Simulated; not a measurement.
# C2HBFN at 11 levels of theory: results, times and hardware

C2HBFN has 6 atoms, and is taken here as neutral and with spin multiplicity 1. A run at the CCSD(T)/def2-TZVPP level (169 basis functions) took 40 s, on 2 threads of an Arm Neoverse V1.

Neighbour distances include: B–F 1.27 Å, C–N 1.15 Å, C–C 1.41 Å, B–C 1.39 Å. Single points, computed with an electronic-structure code. Each one ran with 2 threads of an Arm Neoverse V1.

| Method | Basis | Energy (hartree) | Correlation energy (hartree) | HOMO–LUMO gap (eV) | Dipole (D) | Wall time | Notes |
| --- | --- | --- | --- | --- | --- | --- | --- |
| LDA | def2-TZVPP (169 functions) | −254.28199 | – | 3.29 | – | 0.95 s |  |
| BLYP-D4 | def2-TZVPP (169 functions) | −256.30336 | – | 3.37 | – | 1.8 s |  |
| B97M-V | def2-TZVPP (169 functions) | −256.31198 | – | 4.04 | – | 6.5 s |  |
| r²SCAN-D4 | def2-TZVPP (169 functions) | −256.20606 | – | 3.99 | 5.15 | 3.8 s | also forces |
| HSE06-D4 | def2-TZVPP (169 functions) | −256.03948 | – | 4.80 | – | 2.4 s |  |
| PBE0-D4 | def2-TZVPP (169 functions) | −256.05198 | – | 5.59 | – | 1.9 s |  |
| ωB97X-V | def2-TZVPP (169 functions) | −256.25419 | – | 10.16 | – | 6.5 s |  |
| B2PLYP | def2-TZVPP (169 functions) | −256.16193 | – | – | – | 3.9 s | 5 frozen orbitals |
| MP2 | def2-QZVPP (315 functions) | −255.87348 | −0.87930 | – | – | 12 s | 5 frozen orbitals |
| RPA@PBE | def2-TZVPP (169 functions) | −256.19208 | −1.25964 | – | – | 3.6 s | 5 frozen orbitals |
| CCSD(T) | def2-TZVPP (169 functions) | −255.84723 | −0.86399 | – | – | 40 s | 5 frozen orbitals |

At the same numerical settings on the same kind of machine, B2PLYP/def2-TZVPP took about 2.2 times as long as BLYP-D4/def2-TZVPP, RPA@PBE/def2-TZVPP about 2.1 times and CCSD(T)/def2-TZVPP about 23 times. No ratio to BLYP-D4/def2-TZVPP is drawn for r²SCAN-D4/def2-TZVPP or MP2/def2-QZVPP, since the runs differ in settings.

The CCSD(T)/def2-TZVPP run was launched with `dft run in.yaml --threads 2 --pin off --events-out ev --progress --plain --max-ram 4352MiB`.

Times are wall-clock times, each measured once on a shared host, where other jobs can slow it. The program was a development build of December 2026, and later builds may differ in speed. Unless noted, its times include a search for a lower state from other starts. The results hold for the settings shown, and need not be converged.
